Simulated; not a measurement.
# The cost of calculations on Si2H5O2

Si2H5O2 (SMILES O[SiH2]O[SiH2]) has 9 atoms, and is taken here as neutral and with spin multiplicity 4, which need not be its ground state. A run at the CCSD(T)/def2-SVP level (89 basis functions) finished in 2.1 min, on 1 thread of an Arm Neoverse V2. Every run below took under five minutes.

Neighbour distances: Si–O 1.63 to 1.64 Å, Si–H 1.48 to 1.49 Å, O–H 0.96 Å. Single points, computed with an electronic-structure code. Settings: def2-SVP (89 functions); unrestricted. Each one ran with 1 thread of an Arm Neoverse V2.

| Method | Energy (hartree) | Correlation energy (hartree) | Wall time | Notes |
| --- | --- | --- | --- | --- |
| PBE | −731.47265 | – | 26 s |  |
| SVWN5 | −728.52449 | – | 14 s |  |
| r²SCAN | −731.80813 | – | 46 s |  |
| HF | −730.00257 | – | 25 s |  |
| B3LYP | −731.96431 | – | 27 s |  |
| CAM-B3LYP | −731.87287 | – | 18 s |  |
| PBE0 | −731.51548 | – | 31 s |  |
| B2PLYP | −731.52489 | – | 25 s | 12 frozen orbitals |
| MP2 | −730.50804 | −0.50547 | 20 s | 12 frozen orbitals |
| CCSD(T) | −730.57247 | −0.56991 | 2.1 min | 12 frozen orbitals |

No ratio to PBE is drawn for the higher levels, because of different settings or searches for a lower state. MP2 gives 89 % of the correlation energy of CCSD(T).

The CCSD(T) run was launched with `dft run in.yaml --threads 1 --pin off --max-ram 2610MiB --events-out events.jsonl --progress --plain --runs-dir runs`.

Each time is the wall time of a single run on a host shared with other jobs, which makes it rough. The times of the program are those of a development build of December 2026. Unless noted, its times include a search for a lower state from other starts. The results hold for the settings shown, and need not be converged.
